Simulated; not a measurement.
# Ni3H at 3 levels of theory: results, times and hardware

Ni3H has 4 atoms, and is taken here with a charge of +1 and with spin multiplicity 1. A run at the PBE0-D4/def2-TZVP level (141 basis functions) finished in 6.0 s, on 4 threads of an Arm Neoverse V1, building on an earlier run. Every run below took under a minute.

Neighbour distances: Ni–Ni 2.17 to 2.44 Å, Ni–H 1.51 Å. Single points, computed with an electronic-structure code. Settings: def2-TZVP (141 functions); no search from other starts; started from an earlier run. Hardware for each run: 4 threads of an Arm Neoverse V1.

| Method | Energy (hartree) | HOMO–LUMO gap (eV) | Wall time |
| --- | --- | --- | --- |
| PBE-D4 | −4524.59232 | – | 7.0 s |
| r²SCAN-D4 | −4525.20443 | – | 16 s |
| PBE0-D4 | −4524.45876 | 2.01 | 6.0 s |

No ratio to PBE-D4 is drawn for r²SCAN-D4 or PBE0-D4, because of a start from an earlier run.

The PBE0-D4 run was launched with `dft run in.yaml --threads 4 --pin off --events-out ev --progress --plain --max-ram 3916MiB`.

Each time is the wall time of a single run on a shared host, where other jobs can slow it. The times of the program are those of a development build of December 2026. Results belong to these settings; their convergence is not shown here.
